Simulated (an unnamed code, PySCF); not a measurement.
# Timings for C2H10O2Si2: r²SCAN, CCSD(T) and more

C2H10O2Si2 (SMILES CO[SiH](C)O[SiH3]) has 16 atoms, and is taken here as neutral and with spin multiplicity 1. A run at the CCSD(T)/def2-SVP level (142 basis functions) took 23 s in the unnamed code, on 4 threads of an Arm Neoverse V1.

Neighbour distances include: Si–O 1.66 Å, Si–C 1.85 Å, C–O 1.41 Å, Si–H 1.49 to 1.50 Å. Single points, run with the unnamed code. Each run used 4 threads of an Arm Neoverse V1.

| Method | Basis | Energy (hartree) | Correlation energy (hartree) | Wall time | Notes |
| --- | --- | --- | --- | --- | --- |
| MP2 | def2-TZVPP (348 functions) | −810.49415 | −1.07106 | 8.4 s | 14 frozen orbitals |
| CCSD(T) | def2-SVP (142 functions) | −809.86998 | −0.94280 | 23 s | 14 frozen orbitals |

No ratio is drawn from the two times, since the runs differ in settings.

Another geometry was used too. Neighbour distances include: Si–O 1.62 to 1.63 Å, Si–C 1.89 Å, C–O 1.40 Å, Si–H 1.46 to 1.47 Å. NMR calculation with field gradients, run with PySCF 2.14.0 (with in-house routines). Settings: pcSseg-1 (166 functions); density fitting; PBE0. Result: mean C shielding 160.9 ppm, mean H shielding 28.46 ppm, HOMO–LUMO gap 8.41 eV.

Another geometry was used too. Neighbour distances include: Si–O 1.62 to 1.63 Å, Si–C 1.90 Å, C–O 1.40 Å, Si–H 1.45 to 1.47 Å. Single point, run with the unnamed code. Settings: def2-SVP (142 functions); no search from other starts. r²SCAN-D4 took 1.9 s on 4 threads of an Arm Neoverse V1. Result: energy −811.23682 hartree.

The CCSD(T)/def2-SVP run was launched with `dft run input.yaml --threads 4 --pin off --max-ram 7830MiB --events-out events.jsonl --progress --plain --runs-dir runs`.

Times are wall-clock times, each measured once on a shared host, where other jobs can slow it. The times of the unnamed code are those of a development build of December 2026. Unless noted, its times include a search for a lower state from other starts. Results belong to these settings; their convergence is not shown here.
